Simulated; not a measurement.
# Timings for CH6AlCl2N: LDA, CCSD(T) and more

CH6AlCl2N (SMILES [CH3][Al-]([NH3+])([Cl])[Cl]) has 11 atoms, and is taken here as neutral and with spin multiplicity 1. A run at the CCSD(T)/def2-TZVPP level (272 basis functions) took 3.3 min, on 4 threads of an Arm Neoverse V1.

Neighbour distances include: Al–Cl 2.14 Å, Al–N 2.02 Å, Al–C 1.94 Å, N–H 1.02 Å. Single points, computed with an electronic-structure code. Each one ran with 4 threads of an Arm Neoverse V1.

| Method | Basis | Energy (hartree) | Correlation energy (hartree) | HOMO–LUMO gap (eV) | Dipole (D) | Wall time | Notes |
| --- | --- | --- | --- | --- | --- | --- | --- |
| LDA | def2-TZVPP (272 functions) | −1254.69905 | – | 5.45 | – | 1.6 s |  |
| BLYP-D4 | def2-TZVPP (272 functions) | −1259.54434 | – | 5.25 | – | 2.6 s |  |
| B97M-V | def2-TZVPP (272 functions) | −1259.28172 | – | 5.99 | – | 10 s |  |
| r²SCAN-D4 | def2-TZVPP (272 functions) | −1259.44508 | – | 6.45 | 6.05 | 5.5 s | also forces |
| HSE06-D4 | def2-TZVPP (272 functions) | −1259.03105 | – | 6.79 | – | 4.3 s |  |
| PBE0-D4 | def2-TZVPP (272 functions) | −1259.05872 | – | 7.56 | – | 4.1 s |  |
| r²SCAN0-D4 | def2-TZVPP (272 functions) | −1259.42672 | – | 8.24 | – | 6.5 s |  |
| PBE-QIDH | def2-TZVPP (272 functions) | −1258.79077 | – | – | – | 6.5 s | 17 frozen orbitals |
| MP2 | def2-QZVPP (504 functions) | −1257.99440 | −0.94066 | – | – | 24 s | 17 frozen orbitals |
| RPA@PBE | def2-TZVPP (272 functions) | −1258.40165 | −1.43773 | – | – | 6.0 s | 17 frozen orbitals |
| CCSD(T) | def2-TZVPP (272 functions) | −1257.97868 | −0.96219 | – | – | 3.3 min | 17 frozen orbitals |

At the same numerical settings on the same kind of machine, PBE-QIDH/def2-TZVPP took about 4.2 times as long as LDA/def2-TZVPP, RPA@PBE/def2-TZVPP about 3.9 times and CCSD(T)/def2-TZVPP about 130 times. No ratio to LDA/def2-TZVPP is drawn for r²SCAN-D4/def2-TZVPP or MP2/def2-QZVPP, since the runs differ in settings.

The CCSD(T)/def2-TZVPP run was launched with `dft run in.yaml --threads 4 --pin off --events-out ev --progress --plain --max-ram 10444MiB`.

Each time is the wall time of a single run on a shared host, where other jobs can slow it. The times of the program are those of a development build of December 2026. Unless noted, its times include a search for a lower state from other starts. The results hold for the settings shown, and need not be converged.
